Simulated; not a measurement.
# C3H7Cl at 2 levels of theory: results, times and hardware

C3H7Cl has 11 atoms, and is taken here with a charge of +1 and with spin multiplicity 2. A run at the PBE0/def2-TZVPD level (220 basis functions) finished in 18 s, on 2 threads of an Intel Xeon 6975P-C (Granite Rapids). Every run below took under a minute.

Neighbour distances: C–Cl 1.83 Å, C–C 1.52 Å, C–H 1.11 Å. Single point, run with an electronic-structure code. Settings: def2-TZVPD (220 functions); unrestricted. PBE0 took 18 s on 2 threads of an Intel Xeon 6975P-C (Granite Rapids). Result: energy −578.10643 hartree.

Another geometry was used too. Neighbour distances: C–Cl 1.91 Å, C–C 1.52 Å, C–H 1.08 to 1.09 Å. Single point, computed with an electronic-structure code. Settings: 3-21G (54 functions); unrestricted. HF took 0.96 s on 1 thread of an Intel Xeon 6975P-C (Granite Rapids). Result: energy −573.97614 hartree.

The PBE0/def2-TZVPD run was launched with `dft run input.yaml --threads 2 --pin off --max-ram 5220MiB --events-out events.jsonl --progress --plain --runs-dir runs`.

Each time is the wall time of a single run on a shared host, where other jobs can slow it. The times of the program are those of a development build of December 2026. Unless noted, its times include a search for a lower state from other starts. The results hold for the settings shown, and need not be converged.
